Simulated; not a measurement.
What HF and r²SCAN cost for CHClFSi2

CHClFSi2 (SMILES F[SiH](Cl)C#[Si]) has 6 atoms, and is taken here as neutral and with spin multiplicity 2. A run at the r²SCAN-D4/def2-SVP level (87 basis functions) finished in 6.0 s, on 2 threads of an Arm Neoverse V2. Every run below took under ten seconds.

Neighbour distances: Si–Cl 2.05 Å, Si–F 1.62 Å, Si–C 1.74 to 1.83 Å, Si–H 1.45 Å. Single points, computed with an electronic-structure code. Settings: unrestricted. Hardware for each run: 2 threads of an Arm Neoverse V2.

Method     Basis                    Energy (hartree)  Wall time  Notes
r²SCAN-D4  def2-SVP (87 functions)  −1177.13742       6.0 s      no search from other starts
HF         STO-3G (38 functions)    −1161.75860       1.4 s

No cost ratio is given, since the runs differ in settings. ⟨S²⟩ of the unrestricted determinant reaches 1.43, against 0.75 for a pure spin state.

The r²SCAN-D4/def2-SVP run was launched with:
    dft run input.yaml --threads 2 --pin off --max-ram 4350MiB --events-out events.jsonl --progress --plain --runs-dir runs

Times are wall-clock times, each measured once on a shared host, where other jobs can slow it. The times of the program are those of a development build of December 2026. Unless noted, its times include a search for a lower state from other starts. The results hold for the settings shown, and need not be converged.
